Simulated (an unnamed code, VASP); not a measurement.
# What r²SCAN cost for KCl

The system is a crystal of composition KCl. A relaxation of cell and atoms at the r²SCAN+rVV10 level (4 atoms, 8×8×8 k mesh) finished in 77 s in the unnamed code, on 2 threads of an AMD EPYC 7R13 (Zen 3).

Starting cell: 4 atoms, space group I4/mmm, edges of 10.446 Å, angles of 156°, 156° and 34.2°, 47.03 Å³ per atom. Relaxation of cell and atoms, run with the unnamed code. Further output: fields on a grid. Settings: plane waves to 500 eV with PAW; an 8×8×8 k mesh; no spin polarisation. r²SCAN+rVV10 took 77 s on 2 threads of an AMD EPYC 7R13 (Zen 3). Result: relaxed volume 47.14 Å³/atom, gap 5.33 eV.

Another cell: 2 atoms, space group I4/mmm, edges of 4.446, 4.446 and 4.410 Å, angles of 59.7°, 59.7° and 90°, 30.57 Å³ per atom. Single point with forces and stress, run with VASP 6.6.1. Settings: plane waves to 520 eV with PAW (Cl, K_sv); an 8×8×11 k mesh; no spin polarisation; symmetry off; PBEsol with 1 MPI rank on an Intel Xeon 6975P-C (Granite Rapids). Result: gap 5.07 eV, pressure 0.0 GPa.

The r²SCAN+rVV10 run was launched with `dft run input.yaml --threads 2 --pin off --max-ram 29491MiB --backend cpu --events-out ev --progress --plain --runs-dir out`.

Times are wall-clock times, each measured once on a host shared with other jobs, which makes it rough. The unnamed code was a development build of December 2026, and later builds may differ in speed. Gaps are read on the k mesh, which can miss the band edges. Results belong to these settings; their convergence is not shown here.
